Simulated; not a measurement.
# How long does BHLYP take for Ge2H8S?

Ge2H8S has 11 atoms, and is taken here as neutral and with spin multiplicity 1. A geometry optimisation at the BHLYP/def2-SVP level (122 basis functions) finished in 27 s, on 4 threads of an Arm Neoverse V1. Every run below took under a minute.

Neighbour distances at the start: Ge–Ge 2.41 Å, Ge–H 1.53 to 1.54 Å, S–H 1.34 to 1.37 Å. No bond of normal length joins Ge2H6 and H2S, which come within 1.96 Å. Geometry optimisation, computed with an electronic-structure code. Settings: def2-SVP (122 functions). BHLYP took 27 s on 4 threads of an Arm Neoverse V1. Result: energy −4556.29203 hartree, dipole 1.23 D.

Neighbour distances at the start: Ge–Ge 2.46 Å, Ge–H 1.53 to 1.55 Å, S–H 1.34 to 1.37 Å. No bond of normal length joins Ge2H6 and H2S, which come within 1.87 Å. Geometry optimisation, run with an electronic-structure code. Settings: def2-SVP (122 functions). HF took 44 s on 2 threads of an Arm Neoverse V1. Result: energy −4552.25851 hartree, dipole 1.38 D.

The BHLYP run was launched with `dft run input.yaml --threads 4 --pin off --max-ram 5120MiB --backend cpu --events-out ev --progress --plain --runs-dir out`.

Times are wall-clock times, each measured once on a host shared with other jobs, which makes it rough. The times of the program are those of a development build of December 2026. Unless noted, its times include a search for a lower state from other starts. The results hold for the settings shown, and need not be converged.
